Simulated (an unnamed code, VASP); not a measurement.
The cost of calculations on AgSi24O48

The system is a supercell of composition AgSi24O48 with a charge of −1 per cell. A run at the HSE06 level (73 atoms, 1×1×1 k mesh) finished in 7.3 s in the unnamed code, on one NVIDIA H100 GPU and 4 threads of an AMD EPYC 7R13 (Zen 3), building on an earlier run.

Cell: 73 atoms, edges of 10.042, 10.042 and 11.019 Å, angles of 90°, 90° and 120°, 13.18 Å³ per atom. Single points with forces, computed with the unnamed code. Settings: no spin polarisation. Each one ran with one NVIDIA H100 GPU and 4 threads of an AMD EPYC 7R13 (Zen 3).

Method  Basis                         k mesh         Gap (eV)  Largest force (eV/Å)  Wall time  Notes
PBE     PAW (an earlier set), 420 eV  2×2×2 shifted  2.51      0.231                 4.8 s      started from an earlier run; also populations and analysis of states
r²SCAN  PAW (an earlier set), 500 eV  1×1×1          2.69      0.401                 2.2 s
HSE06   PAW (an earlier set), 420 eV  1×1×1          3.30      0.512                 7.3 s      started from an earlier run; also populations and analysis of states

No ratio to PBE is drawn for r²SCAN or HSE06, since the runs differ in settings.

The cell is the same as above. Single points with forces and stress, run with VASP 6.6.1. Settings: a 1×1×1 k mesh; no spin polarisation.

Method  Basis                    Largest force (eV/Å)  Hardware                                              Notes
PBE     PAW (Ag, O, Si), 520 eV  0.067                 1 MPI rank, Intel Xeon                                also fields on a grid
r²SCAN  PAW (Ag, O, Si), 580 eV  0.388                 1 MPI rank, Intel Xeon
HSE06   PAW (Ag, O, Si), 520 eV  0.480                 1 × NVIDIA H100 + 4 MPI ranks, AMD EPYC 7R13 (Zen 3)  PRECFOCK = Fast

Each step of the HSE06 (VASP) run was launched with:
    mpirun -np 4 vasp_gam > vasp.out

Each time is the wall time of a single run on a shared host, where other jobs can slow it. Other jobs may have used the GPU too. The unnamed code was a development build of December 2026, and later builds may differ in speed. Gaps lie between the cell's highest filled and lowest empty level on the k mesh. The 1×1×1 mesh is coarse, and a denser one would cost more. Results belong to these settings; their convergence is not shown here.
